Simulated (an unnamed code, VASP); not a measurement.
# The cost of calculations on AgO3I

The system is a crystal of composition AgO3I. A run at the r²SCAN level (20 atoms, 3×3×4 k mesh) took 97 s in the unnamed code, on 1 thread of an Arm Neoverse V2.

Cell: 20 atoms, space group Pnma, edges of 6.646, 8.445 and 5.915 Å, angles of 90°, 16.60 Å³ per atom. Single points with forces, stress, populations and field gradients, computed with the unnamed code. Settings: a 3×3×4 k mesh; no spin polarisation. Each one ran with 1 thread of an Arm Neoverse V2.
- PBE (plane waves to 420 eV with PAW): 50 s; gap 2.02 eV, pressure −0.1 GPa, largest force 0.225 eV/Å
- r²SCAN (plane waves to 500 eV with PAW): 97 s; gap 2.37 eV, pressure −4.6 GPa, largest force 0.902 eV/Å

No cost ratio is given, since the runs differ in settings.

The cell is the same as above. Single point with forces, stress and field gradients, run with VASP 6.6.1. Settings: plane waves to 520 eV with PAW (Ag, I, O); a 3×3×4 k mesh; no spin polarisation. r²SCAN result: gap 2.29 eV, pressure −4.9 GPa, largest force 0.908 eV/Å.

The forces show that the atoms are well away from equilibrium.

The r²SCAN (unnamed code) run was launched with `dft run input.yaml --threads 1 --pin off --max-ram 2560MiB --backend cpu --events-out ev --progress --plain --runs-dir out`.

Each time is the wall time of a single run on a host shared with other jobs, which makes it rough. The times of the unnamed code are those of a development build of December 2026. Gaps are read on the k mesh, which can miss the band edges. The results hold for the settings shown, and need not be converged.
